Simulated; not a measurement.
# GeSi2H5F2: results and run times by method

GeSi2H5F2 (SMILES [F+]1[SiH2][SiH2][F+][GeH-]1) has 10 atoms, and is taken here with a charge of +1 and with spin multiplicity 1. A run at the CCSD(T)/def2-SVP level (121 basis functions) took 20 s, on 2 threads of an Arm Neoverse V2. Every run below took under a minute.

Neighbour distances include: Ge–F 2.14 Å, Si–Si 2.37 Å, Si–F 1.72 Å, Ge–H 1.60 Å. Single points, computed with an electronic-structure code. Hardware for each run: 2 threads of an Arm Neoverse V2.
- MP2 (def2-TZVPP, 264 functions; 21 frozen orbitals): 9.6 s; energy −2855.93448 hartree, correlation energy −0.95622 hartree
- CCSD(T) (def2-SVP, 121 functions; 21 frozen orbitals): 20 s; energy −2855.07782 hartree, correlation energy −0.82525 hartree

No cost ratio is given, since the runs differ in settings.

The CCSD(T)/def2-SVP run was launched with `dft run input.yaml --threads 2 --pin off --max-ram 4350MiB --events-out events.jsonl --progress --plain --runs-dir runs`.

Times are wall-clock times, each measured once on a host shared with other jobs, which makes it rough. The times of the program are those of a development build of December 2026. Unless noted, its times include a search for a lower state from other starts. The results hold for the settings shown, and need not be converged.
